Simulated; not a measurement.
What PBE0 and CCSD(T) cost for LiAlSi3H8

LiAlSi3H8 (SMILES [Li][Si]([AlH2])([SiH3])[SiH3]) has 13 atoms, and is taken here as neutral and with spin multiplicity 1. A run at the CCSD(T)/def2-SVP level (121 basis functions) finished in 8.1 s, on 2 threads of an Intel Xeon at 2.7 GHz. Every run below took under a minute.

Neighbour distances include: Si–Si 2.35 Å, Al–Si 2.40 Å, Li–Si 2.47 Å, Si–H 1.49 to 1.50 Å. Single points, computed with an electronic-structure code. Hardware for each run: 2 threads of an Intel Xeon at 2.7 GHz.

Method   Basis                       Energy (hartree)  Correlation energy (hartree)  HOMO–LUMO gap (eV)  Dipole (D)  Wall time  Notes
PBE0     def2-SVPD (172 functions)   −1122.37046       –                             4.02                7.55        8.1 s      also forces
MP2      def2-TZVPP (299 functions)  −1121.35310       −0.50895                      –                   –           11 s       20 frozen orbitals
CCSD(T)  def2-SVP (121 functions)    −1120.92558       −0.47286                      –                   –           8.1 s      20 frozen orbitals

No ratio to PBE0/def2-SVPD is drawn for MP2/def2-TZVPP or CCSD(T)/def2-SVP, since the runs differ in settings.

The CCSD(T)/def2-SVP run was launched with:
    dft run input.yaml --threads 2 --pin off --max-ram 4350MiB --events-out events.jsonl --progress --plain --runs-dir runs

Each time is the wall time of a single run on a shared host, where other jobs can slow it. The times of the program are those of a development build of December 2026. Unless noted, its times include a search for a lower state from other starts. Results belong to these settings; their convergence is not shown here.
